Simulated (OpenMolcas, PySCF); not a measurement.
# The cost of calculations on C4H6

C4H6 has 10 atoms, and is taken here with a charge of −1 and with spin multiplicity 2. A run at the CCSD(T)/6-31G** level (86 basis functions) finished in OpenMolcas.

Neighbour distances: C–C 1.21 to 1.53 Å, C–H 1.07 to 1.10 Å. Single points, run with PySCF 2.14.0 (with in-house routines). Settings: unrestricted; density fitting. Hardware for each run: 1 thread of an Arm Neoverse N1.
- HF (ma-def2-TZVP, 176 functions): 4.7 s; energy −154.90888 hartree
- HSE06 (ma-def2-TZVP, 176 functions): 44 s; energy −155.80779 hartree
- PBE0-D3(BJ) (aug-pcseg-1, 146 functions): 16 s; energy −155.73184 hartree

On like hardware and at like settings, HSE06/ma-def2-TZVP took about 9.3 times as long as HF/ma-def2-TZVP. No ratio to HF/ma-def2-TZVP is drawn for PBE0-D3(BJ)/aug-pcseg-1, since the runs differ in settings. The highest filled level lies above zero in at least one run, where the extra charge is then held only by the finite basis.

Another geometry was used too. Neighbour distances: C–C 1.20 to 1.53 Å, C–H 1.06 to 1.10 Å. Single point, computed with OpenMolcas 26.06. Settings: 6-31G** (86 functions); restricted open-shell; CCSD(T) (4 frozen orbitals). Result: energy −155.33460 hartree.

The CCSD(T)/6-31G** run was launched with `pymolcas job.input > job.log`.

Each time is the wall time of a single run on a shared host, where other jobs can slow it. The results hold for the settings shown, and need not be converged.
